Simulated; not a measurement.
# CHBCl: results and run times by method

CHBCl (SMILES C#[B-]Cl) has 4 atoms, and is taken here with a charge of −1 and with spin multiplicity 3, which need not be its ground state. A run at the PBE0/def2-TZVPD level (129 basis functions) needed 29 s, on 2 threads of an Intel Xeon at 2.5 GHz (Skylake/Cascade Lake). Every run below took under a minute.

Neighbour distances: B–Cl 1.76 Å, B–C 1.31 Å, C–H 1.07 Å. Single point, computed with an electronic-structure code. Settings: def2-TZVPD (129 functions); unrestricted. PBE0 took 29 s on 2 threads of an Intel Xeon at 2.5 GHz (Skylake/Cascade Lake). Result: energy −523.43892 hartree.

Another geometry was used too. Neighbour distances: B–Cl 1.81 Å, B–C 1.31 Å, C–H 1.07 Å. Single point, run with an electronic-structure code. Settings: def2-SVPD (75 functions); unrestricted; no search from other starts. r²SCAN-D4 took 24 s on 2 threads of an Intel Xeon at 2.5 GHz (Skylake/Cascade Lake). Result: energy −523.36941 hartree.

The PBE0/def2-TZVPD run was launched with `dft run input.yaml --threads 2 --pin off --max-ram 4350MiB --events-out events.jsonl --progress --plain --runs-dir runs`.

Each time is the wall time of a single run on a shared host, where other jobs can slow it. The times of the program are those of a development build of December 2026. Unless noted, its times include a search for a lower state from other starts. The results hold for the settings shown, and need not be converged.
